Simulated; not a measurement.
# Timings for TiMo23S47: r²SCAN and HSE06

The system is a supercell of composition TiMo23S47. A run at the HSE06 level (71 atoms, 1×1×1 shifted k mesh) finished in 25 s, on one NVIDIA H100 GPU and 4 threads of an AMD EPYC 7R13 (Zen 3). Every run below took under a minute.

Cell: 71 atoms, edges of 10.816, 10.816 and 12.083 Å, angles of 90°, 90° and 120°, 17.24 Å³ per atom. Single points with forces, run with an electronic-structure code. Settings: a 1×1×1 shifted k mesh; no spin polarisation. Each run used one NVIDIA H100 GPU and 4 threads of an AMD EPYC 7R13 (Zen 3).

| Method | Basis | Gap (eV) | Largest force (eV/Å) | Wall time |
| --- | --- | --- | --- | --- |
| r²SCAN | PAW (an earlier set), 500 eV | 0.20 | 0.238 | 3.9 s |
| HSE06 | PAW (an earlier set), 420 eV | 0.74 | 0.608 | 25 s |

No cost ratio is given, since the runs differ in settings.

Each time is the wall time of a single run on a host shared with other jobs, which makes it rough. Other jobs may have used the GPU too. The times of the program are those of a development build of December 2026. Gaps lie between the cell's highest filled and lowest empty level on the k mesh. Results belong to these settings; their convergence is not shown here.
